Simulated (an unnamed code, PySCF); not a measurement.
# GaPH3F3 at 14 levels of theory: results, times and hardware

GaPH3F3 (SMILES [F][Ga-]([F])([F])[PH3+]) has 8 atoms, and is taken here as neutral and with spin multiplicity 1. A run at the CCSD(T)/def2-TZVPP level (225 basis functions) needed 2.7 min in the unnamed code, on 4 threads of an Arm Neoverse V1.

Neighbour distances: Ga–P 2.49 Å, Ga–F 1.75 Å, P–H 1.41 Å. Single points, computed with the unnamed code. Each run used 4 threads of an Arm Neoverse V1.

| Method | Basis | Energy (hartree) | Correlation energy (hartree) | HOMO–LUMO gap (eV) | Dipole (D) | Wall time | Notes |
| --- | --- | --- | --- | --- | --- | --- | --- |
| LDA | def2-TZVPP (225 functions) | −2561.60871 | – | 6.33 | – | 1.1 s |  |
| revPBE-D4 | def2-TZVPP (225 functions) | −2567.52377 | – | 6.31 | – | 1.6 s |  |
| B97M-V | def2-TZVPP (225 functions) | −2567.25424 | – | 6.89 | – | 9.0 s |  |
| r²SCAN-D4 | def2-TZVPP (225 functions) | −2567.66965 | – | 6.94 | 6.39 | 4.0 s | also forces |
| HF | cc-pVTZ-DK (209 functions) | −2584.34820 | – | – | 6.70 | 11 s | no search from other starts; also forces |
| HSE06-D4 | def2-TZVPP (225 functions) | −2567.13768 | – | 8.01 | – | 3.2 s |  |
| PBE0-D4 | def2-TZVPP (225 functions) | −2567.15756 | – | 8.79 | – | 2.8 s |  |
| r²SCAN0-D4 | def2-TZVPP (225 functions) | −2567.59731 | – | 9.20 | – | 4.8 s |  |
| B2PLYP | def2-TZVPP (225 functions) | −2567.18329 | – | – | – | 4.6 s | 17 frozen orbitals |
| MP2 | def2-QZVPP (420 functions) | −2565.88560 | −1.47516 | – | – | 17 s | 17 frozen orbitals |
| RPA@PBE | def2-TZVPP (225 functions) | −2566.01109 | −1.76083 | – | – | 4.7 s | 17 frozen orbitals |
| CCSD(T) | def2-TZVPP (225 functions) | −2565.54008 | −1.19525 | – | – | 2.7 min | 17 frozen orbitals |

With matching settings and hardware, B2PLYP/def2-TZVPP took about 4.4 times as long as LDA/def2-TZVPP, RPA@PBE/def2-TZVPP about 4.4 times and CCSD(T)/def2-TZVPP about 150 times. No ratio to LDA/def2-TZVPP is drawn for r²SCAN-D4/def2-TZVPP or MP2/def2-QZVPP, since the runs differ in settings.

Another geometry was used too. Neighbour distances: Ga–P 2.48 Å, Ga–F 1.75 Å, P–H 1.41 Å. Single points, computed with PySCF 2.14.0. Settings: def2-TZVPP (225 functions); density fitting. Hardware for each run: 2 threads of an AMD EPYC 7R43 (Zen 3).

| Method | Energy (hartree) | HOMO–LUMO gap (eV) | Dipole (D) | Notes |
| --- | --- | --- | --- | --- |
| PBE-D4 | −2567.09024 | 6.39 | 6.16 |  |
| r²SCAN-D4 | −2567.67044 | 7.04 | 6.33 |  |
| PBE0-D4 | −2567.15839 | 8.88 | 6.39 |  |
| PBE-QIDH | −2566.58684 | – | – | 22 frozen orbitals |

The CCSD(T)/def2-TZVPP run was launched with `dft run in.yaml --threads 4 --pin off --events-out ev --progress --plain --max-ram 10444MiB`.

Each time is the wall time of a single run on a host shared with other jobs, which makes it rough. The unnamed code was a development build of December 2026, and later builds may differ in speed. Unless noted, its times include a search for a lower state from other starts. Results belong to these settings; their convergence is not shown here.
